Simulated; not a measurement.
CHGaS: results and run times by method

CHGaS has 4 atoms, and is taken here as neutral and with spin multiplicity 5, which need not be its ground state. A run at the CCSD/cc-pVDZ level (64 basis functions) took 77 s, on 1 thread of an Arm Neoverse V1. Every run below took under five minutes.

Neighbour distances: Ga–S 2.01 Å, Ga–C 1.85 Å, C–H 1.08 Å. Single points, computed with an electronic-structure code. Settings: cc-pVDZ (64 functions). Each one ran with 1 thread of an Arm Neoverse V1.

Method   Energy (hartree)  Correlation energy (hartree)  Dipole (D)  Wall time  Notes
BLYP     −2361.52260       –                             –           27 s       unrestricted
PBE      −2360.95529       –                             –           24 s       unrestricted
B97M-V   −2361.00022       –                             –           2.6 min    unrestricted
r²SCAN   −2361.41514       –                             1.49        96 s       unrestricted; also forces
HF       −2359.01416       –                             –           12 s       unrestricted
B3LYP    −2361.53641       –                             –           34 s       unrestricted
PBE0     −2361.03482       –                             1.43        35 s       unrestricted; also forces
ωB97M-V  −2361.32480       –                             1.56        1.8 min    unrestricted; also forces
B2PLYP   −2360.86995       –                             –           23 s       20 frozen orbitals; unrestricted
RPA@PBE  −2359.42007       −0.44897                      –           51 s       20 frozen orbitals; unrestricted
CCSD     −2359.30554       −0.30197                      –           77 s       15 frozen orbitals; restricted open-shell

No ratio to PBE is drawn for the higher levels, because of different settings or searches for a lower state. The T1 diagnostic reaches 0.065, so coupled cluster is less dependable here than usual.

The CCSD run was launched with:
    dft run in.yaml --threads 1 --pin off --events-out ev --progress --plain --max-ram 2393MiB

Each time is the wall time of a single run on a shared host, where other jobs can slow it. The times of the program are those of a development build of December 2026. Unless noted, its times include a search for a lower state from other starts. The results hold for the settings shown, and need not be converged.
